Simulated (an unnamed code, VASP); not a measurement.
# Cd at 5 levels of theory: results, times and hardware

The system is a crystal of composition Cd. A run at the HSE06 level (2 atoms, 12×12×6 k mesh) took 9.1 s in the unnamed code, on one NVIDIA GB300 GPU and 8 threads of an Arm Neoverse V2.

Cell: 2 atoms, space group P6_3/mmc, edges of 2.972, 2.972 and 5.460 Å, angles of 90°, 90° and 120°, 20.88 Å³ per atom. Single points with forces and populations, computed with the unnamed code. Settings: a 12×12×6 k mesh; no spin polarisation.

| Method | Basis | Gap (eV) | Wall time | Hardware |
| --- | --- | --- | --- | --- |
| LDA | PAW, 420 eV | none | 2.2 s | 1 × NVIDIA H100 + 2 threads, AMD EPYC 7R13 (Zen 3) |
| PBE | PAW, 420 eV | none | 2.3 s | 1 × NVIDIA H100 + 2 threads, AMD EPYC 7R13 (Zen 3) |
| r²SCAN | PAW, 500 eV | none | 1.9 s | 1 × NVIDIA GB300 + 8 threads, Arm Neoverse V2 |
| HSE06 | PAW, 420 eV | none | 9.1 s | 1 × NVIDIA GB300 + 8 threads, Arm Neoverse V2 |
| PBE0 | PAW, 420 eV | none | 19 s | 1 × NVIDIA H100 + 2 threads, AMD EPYC 7R13 (Zen 3) |

No ratio to PBE is drawn for r²SCAN, HSE06 or PBE0, because of different hardware or settings or a GPU on a shared host.

Starting cell: 2 atoms, space group P6_3/mmc, edges of 2.979, 2.979 and 5.618 Å, angles of 90°, 90° and 120°, 21.59 Å³ per atom. Relaxations of cell and atoms, run with VASP 6.6.1. Settings: plane waves to 600 eV with PAW (Cd); a 15×15×7 k mesh; no spin polarisation. Each one ran with 1 MPI rank on an Intel Xeon 6975P-C (Granite Rapids).

| Method | Relaxed volume (Å³/atom) | Gap (eV) |
| --- | --- | --- |
| PBE | 23.04 | none |
| r²SCAN | 22.12 | none |

The cell relaxes to 22.12 Å³ per atom with r²SCAN, against 23.04 with PBE.

The r²SCAN (VASP) run was launched with `mpirun -np 1 vasp_std > vasp.out`.

Times are wall-clock times, each measured once on a host shared with other jobs, which makes it rough. Other jobs may have used the GPU too. The times of the unnamed code are those of a development build of December 2026. Results belong to these settings; their convergence is not shown here.
